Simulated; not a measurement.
# The cost of calculations on C4H5ClGeO2

C4H5ClGeO2 (SMILES O=C=C(C=O)[CH2][GeH2][Cl]) has 13 atoms, and is taken here as neutral and with spin multiplicity 1. A run at the CCSD(T)/def2-SVP level (159 basis functions) finished in 72 s, on 4 threads of an Arm Neoverse V1.

Neighbour distances include: Ge–Cl 2.19 Å, Ge–C 1.97 Å, C–O 1.16 to 1.21 Å, C–C 1.34 to 1.51 Å. Single points, run with an electronic-structure code. Hardware for each run: 4 threads of an Arm Neoverse V1.
- MP2 (def2-TZVPP, 346 functions; 20 frozen orbitals): 17 s; energy −2840.64939 hartree, correlation energy −1.52802 hartree
- CCSD(T) (def2-SVP, 159 functions; 20 frozen orbitals): 72 s; energy −2839.66717 hartree, correlation energy −1.32396 hartree

No ratio is drawn from the two times, since the runs differ in settings.

Another geometry was used too. Neighbour distances include: Ge–Cl 2.10 Å, Ge–C 2.00 Å, C–O 1.15 to 1.20 Å, C–C 1.31 to 1.51 Å. Single point, run with an electronic-structure code. Settings: def2-SVP (159 functions); no search from other starts. r²SCAN-D4 took 2.5 s on 4 threads of an Arm Neoverse V1. Result: energy −2842.25910 hartree.

The CCSD(T)/def2-SVP run was launched with `dft run input.yaml --threads 4 --pin off --max-ram 7830MiB --events-out events.jsonl --progress --plain --runs-dir runs`.

Times are wall-clock times, each measured once on a host shared with other jobs, which makes it rough. The times of the program are those of a development build of December 2026. Unless noted, its times include a search for a lower state from other starts. Results belong to these settings; their convergence is not shown here.
